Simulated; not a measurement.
# What PBE and B3LYP cost for SnH3SCl3

SnH3SCl3 has 8 atoms, and is taken here as neutral and with spin multiplicity 1. A geometry optimisation at the B3LYP-D4/def2-SVP level (113 basis functions) finished in 32 s, on 4 threads of an Arm Neoverse V1.

Neighbour distances at the start: Sn–Cl 2.34 to 2.35 Å, Sn–S 2.43 Å, S–H 1.36 Å, H–H 0.72 Å. No bond of normal length joins SnHSCl3 and H2, which come within 2.61 Å. Geometry optimisation, run with an electronic-structure code. Settings: def2-SVP (113 functions); core potential. B3LYP-D4 took 32 s on 4 threads of an Arm Neoverse V1. Result: energy −1994.60763 hartree, dipole 1.73 D.

Neighbour distances at the start: Sn–Cl 2.36 Å, Sn–S 2.43 Å, S–H 1.37 Å, H–H 0.72 Å. No bond of normal length joins SnHSCl3 and H2, which come within 2.61 Å. Geometry optimisation, computed with an electronic-structure code. Settings: def2-SVP (113 functions); core potential. PBE took 11 s on 2 threads of an Intel Xeon 6975P-C (Granite Rapids). Result: energy −1993.71168 hartree, dipole 1.72 D.

The B3LYP-D4 run was launched with `dft run input.yaml --threads 4 --pin off --max-ram 5120MiB --backend cpu --events-out ev --progress --plain --runs-dir out`.

Each time is the wall time of a single run on a shared host, where other jobs can slow it. The program was a development build of December 2026, and later builds may differ in speed. Unless noted, its times include a search for a lower state from other starts. Results belong to these settings; their convergence is not shown here.
